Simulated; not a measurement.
# In12P11F: results and run times by method

The system is a supercell of composition In12P11F with a charge of +2 per cell. A run at the HSE06 level (24 atoms, 1×1×1 shifted k mesh) needed 23 s, on one NVIDIA H100 GPU and 4 threads of an AMD EPYC 7R13 (Zen 3). Every run below took under a minute.

Cell: 24 atoms, edges of 8.313, 8.313 and 12.469 Å, angles of 60°, 25.39 Å³ per atom. Single points with forces, populations and analysis of states, computed with an electronic-structure code. Settings: a 1×1×1 shifted k mesh; no spin polarisation; symmetry off.

| Method | Basis | Gap (eV) | Largest force (eV/Å) | Wall time | Hardware |
| --- | --- | --- | --- | --- | --- |
| r²SCAN | PAW, 500 eV | 1.02 | 0.057 | 20 s | 4 threads, AMD EPYC 7R13 (Zen 3) |
| HSE06 | PAW, 420 eV | 1.62 | 0.090 | 23 s | 1 × NVIDIA H100 + 4 threads, AMD EPYC 7R13 (Zen 3) |

No ratio is drawn from the two times, since the runs differ in hardware and settings. At one k point in this cell, the results of HSE06 may be off.

The HSE06 run was launched with `dft run in.yaml --threads 4 --pin off --max-ram 61750MiB --runs-dir r --events-out ev --progress --plain --backend cuda --devices 0, --max-vram 37GiB`.

Times are wall-clock times, each measured once on a host shared with other jobs, which makes it rough. Other jobs may have used the GPU too. The times of the program are those of a development build of December 2026. Gaps lie between the cell's highest filled and lowest empty level on the k mesh. The 1×1×1 mesh is coarse, and a denser one would cost more. The results hold for the settings shown, and need not be converged.
